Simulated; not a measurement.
# The cost of calculations on NaGePNH5

NaGePNH5 has 9 atoms, and is taken here as neutral and with spin multiplicity 1. A run at the r²SCAN-D4/def2-SVP level (104 basis functions) took 3.6 s, on 2 threads of an Intel Xeon at 2.5 GHz (Skylake/Cascade Lake). Every run below took under ten seconds.

Neighbour distances include: Ge–P 2.36 Å, Na–Ge 2.94 Å, Ge–N 1.89 Å, Na–P 2.91 Å. Single points, run with an electronic-structure code. Each one ran with 2 threads of an Intel Xeon at 2.5 GHz (Skylake/Cascade Lake).

| Method | Basis | Energy (hartree) | Wall time | Notes |
| --- | --- | --- | --- | --- |
| r²SCAN-D4 | def2-SVP (104 functions) | −2637.83561 | 3.6 s | no search from other starts |
| HF | STO-3G (46 functions) | −2605.10229 | 0.68 s |  |

No ratio is drawn from the two times, since the runs differ in settings.

The r²SCAN-D4/def2-SVP run was launched with `dft run input.yaml --threads 2 --pin off --max-ram 4350MiB --events-out events.jsonl --progress --plain --runs-dir runs`.

Each time is the wall time of a single run on a shared host, where other jobs can slow it. The times of the program are those of a development build of December 2026. Unless noted, its times include a search for a lower state from other starts. The results hold for the settings shown, and need not be converged.
